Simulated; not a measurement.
Timings for C3H9NO2Si2: r²SCAN, CCSD(T) and more

C3H9NO2Si2 (SMILES N#CCCO[SiH2]O[SiH3]) has 17 atoms, and is taken here as neutral and with spin multiplicity 1. A run at the CCSD(T)/def2-SVP level (165 basis functions) needed 56 s, on 4 threads of an Arm Neoverse V1. Every run below took under a minute.

Neighbour distances include: Si–O 1.66 to 1.69 Å, C–O 1.41 Å, C–N 1.17 Å, C–C 1.46 to 1.54 Å. Single points, computed with an electronic-structure code. Each run used 4 threads of an Arm Neoverse V1.

Method   Basis                       Energy (hartree)  Correlation energy (hartree)  Wall time  Notes
MP2      def2-TZVPP (396 functions)  −902.55872        −1.39530                      15 s       16 frozen orbitals
CCSD(T)  def2-SVP (165 functions)    −901.79125        −1.22589                      56 s       16 frozen orbitals

No cost ratio is given, since the runs differ in settings.

Another geometry was used too. Neighbour distances include: Si–O 1.62 Å, C–O 1.39 Å, C–N 1.14 Å, C–C 1.44 to 1.54 Å. Single point, computed with an electronic-structure code. Settings: def2-SVP (165 functions); no search from other starts. r²SCAN-D4 took 2.5 s on 4 threads of an Arm Neoverse V1. Result: energy −903.34006 hartree.

The CCSD(T)/def2-SVP run was launched with:
    dft run input.yaml --threads 4 --pin off --max-ram 7830MiB --events-out events.jsonl --progress --plain --runs-dir runs

Times are wall-clock times, each measured once on a shared host, where other jobs can slow it. The program was a development build of December 2026, and later builds may differ in speed. Unless noted, its times include a search for a lower state from other starts. The results hold for the settings shown, and need not be converged.
